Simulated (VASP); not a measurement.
# What PBE and r²SCAN cost for ThAs

The system is a crystal of composition ThAs. A run at the r²SCAN level (4 atoms, 10×10×8 k mesh) took 50 min in VASP, with 1 MPI rank on an Intel Xeon.

Cell: 4 atoms, space group Cmcm, edges of 6.105, 6.105 and 4.572 Å, angles of 90°, 90° and 142.4°, 26.01 Å³ per atom. Single points with forces and stress, computed with VASP 6.6.1. Settings: a 10×10×8 k mesh; no spin polarisation.
- PBE (plane waves to 520 eV with PAW (As, Th)): 7.8 min with 1 MPI rank on an Intel Xeon Platinum 8259CL (Cascade Lake); no gap, pressure 0.1 GPa, largest force 0.010 eV/Å
- r²SCAN (plane waves to 800 eV with PAW (As, Th)): 50 min with 1 MPI rank on an Intel Xeon; no gap, pressure 0.1 GPa, largest force 0.142 eV/Å

No ratio is drawn from the two times, since the runs differ in hardware and settings. The time of r²SCAN includes a first step with PBE, which took 14 min.

Each step of the r²SCAN run was launched with `mpirun -np 1 vasp_std > vasp.out`.

Times are wall-clock times, each measured once on a shared host, where other jobs can slow it. The results hold for the settings shown, and need not be converged.
